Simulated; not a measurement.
# SnH3BrCl2: results and run times by method

SnH3BrCl2 has 7 atoms, and is taken here as neutral and with spin multiplicity 1. A geometry optimisation at the PBE0/def2-SVP level (109 basis functions) took 12 s, on 2 threads of an AMD EPYC 9R45 (Zen 5). Every run below took under a minute.

Neighbour distances at the start: Sn–Br 2.57 Å, Sn–Cl 2.35 Å, Sn–H 1.70 Å, Cl–H 1.33 Å. No bond of normal length joins SnH2BrCl and HCl, which come within 2.75 Å. Geometry optimisation, run with an electronic-structure code. Settings: def2-SVP (109 functions); core potential. PBE0 took 12 s on 2 threads of an AMD EPYC 9R45 (Zen 5). Result: energy −3709.53408 hartree, dipole 1.65 D.

Neighbour distances at the start: Sn–Br 2.57 Å, Sn–Cl 2.34 Å, Sn–H 1.68 to 1.69 Å, Cl–H 1.33 Å. No bond of normal length joins SnH2BrCl and HCl, which come within 2.75 Å. Geometry optimisation, computed with an electronic-structure code. Settings: def2-mTZVP (125 functions); core potential. HF took 13 s on 4 threads of an Arm Neoverse V2. Result: energy −3706.60336 hartree, dipole 2.21 D.

The PBE0/def2-SVP run was launched with `dft run input.yaml --threads 2 --pin off --max-ram 3072MiB --backend cpu --events-out ev --progress --plain --runs-dir out`.

Times are wall-clock times, each measured once on a shared host, where other jobs can slow it. The program was a development build of December 2026, and later builds may differ in speed. Unless noted, its times include a search for a lower state from other starts. The results hold for the settings shown, and need not be converged.
